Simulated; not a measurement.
# Timings for B7H6: PBE, PBE0 and more

B7H6 has 13 atoms, and is taken here with a charge of −1 and with spin multiplicity 3, which need not be its ground state. A run at the PBE0-D4/def2-TZVPD level (313 basis functions) needed 23 s, on 4 threads of an Arm Neoverse V2. Every run below took under five minutes.

Neighbour distances: B–B 1.59 to 1.84 Å, B–H 1.19 to 1.20 Å. Single points, run with an electronic-structure code. Settings: def2-TZVPD (313 functions); unrestricted; no search from other starts. Each run used 4 threads of an Arm Neoverse V2.

| Method | Energy (hartree) | Wall time | Notes |
| --- | --- | --- | --- |
| PBE-D4 | −177.30619 | 8.0 s | started from an earlier run |
| PBE0-D4 | −177.34742 | 23 s |  |
| ωB97M-V | −177.46416 | 88 s | started from an earlier run |

No ratio to PBE-D4 is drawn for PBE0-D4 or ωB97M-V, because of different settings or a start from an earlier run. The highest filled level lies above zero in at least one run, where the extra charge is then held only by the finite basis.

The PBE0-D4 run was launched with `dft run in.yaml --threads 4 --pin off --events-out ev --progress --plain --max-ram 4787MiB`.

Each time is the wall time of a single run on a shared host, where other jobs can slow it. The times of the program are those of a development build of December 2026. Results belong to these settings; their convergence is not shown here.
